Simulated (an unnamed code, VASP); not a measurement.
# How long does HSE06 take for CuPb3?

The system is a crystal of composition CuPb3. A run at the HSE06-D3(BJ) level (4 atoms, 4×4×4 k mesh) needed 26 s in the unnamed code, on 2 threads of an Intel Xeon Platinum 8488C (Sapphire Rapids).

Cell: 4 atoms, space group Pm-3m, edges of 4.760 Å, angles of 90°, 26.97 Å³ per atom. Single points, computed with VASP 6.6.1. Settings: no spin polarisation.
- LDA (plane waves to 600 eV with PAW (Cu, Pb_d); 5×5×5 mesh): no gap, pressure −4.6 GPa
- PBE (plane waves to 520 eV with PAW (Cu, Pb_d); 6×6×6 mesh; also fields on a grid): no gap, pressure 0.1 GPa

Another cell: 4 atoms, space group Pm-3m, edges of 4.419 Å, angles of 90°, 21.57 Å³ per atom. Single point with forces and stress, computed with the unnamed code. Settings: plane waves to 420 eV with PAW; a 4×4×4 k mesh; no spin polarisation. HSE06-D3(BJ) took 26 s on 2 threads of an Intel Xeon Platinum 8488C (Sapphire Rapids). Result: no gap, pressure 10.6 GPa.

The HSE06-D3(BJ) run was launched with `dft run input.yaml --threads 2 --pin off --max-ram 5632MiB --backend cpu --events-out ev --progress --plain --runs-dir out`.

Times are wall-clock times, each measured once on a shared host, where other jobs can slow it. The times of the unnamed code are those of a development build of December 2026. Results belong to these settings; their convergence is not shown here.
